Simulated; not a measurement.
# Timings for Ge2Cl4: PBE, CCSD(T) and more

Ge2Cl4 has 6 atoms, and is taken here as neutral and with spin multiplicity 1. A run at the CCSD(T)/def2-SVP level (136 basis functions) finished in 16 s, on 4 threads of an Arm Neoverse V2, building on an earlier run. Every run below took under a minute.

Neighbour distances: Ge–Ge 2.70 Å, Ge–Cl 2.20 Å. Single points, run with an electronic-structure code. Settings: no search from other starts; started from an earlier run. Each one ran with 4 threads of an Arm Neoverse V2.
- PBE-D4 (def2-TZVP, 244 functions; also forces): 3.0 s; energy −5993.69470 hartree, HOMO–LUMO gap 2.00 eV
- B97M-V (def2-TZVP, 244 functions): 9.0 s; energy −5993.79026 hartree, HOMO–LUMO gap 2.24 eV
- r²SCAN-D4 (def2-TZVP, 244 functions): 6.0 s; energy −5994.91420 hartree, HOMO–LUMO gap 2.17 eV
- BHLYP-D4 (def2-TZVP, 244 functions): 7.0 s; energy −5995.01801 hartree, HOMO–LUMO gap 4.98 eV
- PBE0-D4 (def2-TZVP, 244 functions): 7.5 s; energy −5993.92924 hartree, HOMO–LUMO gap 3.44 eV
- CCSD(T) (def2-SVP, 136 functions; 38 frozen orbitals): 16 s; energy −5988.80408 hartree, correlation energy −1.01872 hartree

No ratio to PBE-D4/def2-TZVP is drawn for the higher levels, since the runs differ in settings.

The CCSD(T)/def2-SVP run was launched with `dft run in.yaml --threads 4 --pin off --events-out ev --progress --plain --max-ram 4787MiB`.

Each time is the wall time of a single run on a shared host, where other jobs can slow it. The program was a development build of December 2026, and later builds may differ in speed. The results hold for the settings shown, and need not be converged.
